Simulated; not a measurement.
InSi47C48: results and run times by method

The system is a supercell of composition InSi47C48. A run at the HSE06 level (96 atoms, 1×1×1 shifted k mesh) needed 79 s, on one NVIDIA H100 GPU and 4 threads of an AMD EPYC 7R13 (Zen 3), building on an earlier run. Every run below took under five minutes.

Cell: 96 atoms, edges of 10.718, 10.718 and 10.129 Å, angles of 90°, 90° and 120°, 10.50 Å³ per atom. Single points with forces, run with an electronic-structure code. Settings: spin-polarised; total moment held. Each run used one NVIDIA H100 GPU and 4 threads of an AMD EPYC 7R13 (Zen 3).

Method  Basis        k mesh         Gap (eV)  Largest force (eV/Å)  Net moment (μB)  Wall time  Notes
PBE     PAW, 420 eV  2×2×2 shifted  0.07      0.310                 1.00             33 s       started from an earlier run; also populations, field gradients and analysis of states
r²SCAN  PAW, 500 eV  1×1×1 shifted  0.21      0.102                 1.00             17 s
HSE06   PAW, 420 eV  1×1×1 shifted  –         0.295                 –                79 s       started from an earlier run; also populations, field gradients and analysis of states

No ratio to PBE is drawn for r²SCAN or HSE06, since the runs differ in settings. At one k point in this cell, the results of HSE06 may be off.

Times are wall-clock times, each measured once on a host shared with other jobs, which makes it rough. Other jobs may have used the GPU too. The times of the program are those of a development build of December 2026. With spin, its times can include a search for a lower state. Gaps lie between the cell's highest filled and lowest empty level on the k mesh. Results belong to these settings; their convergence is not shown here.
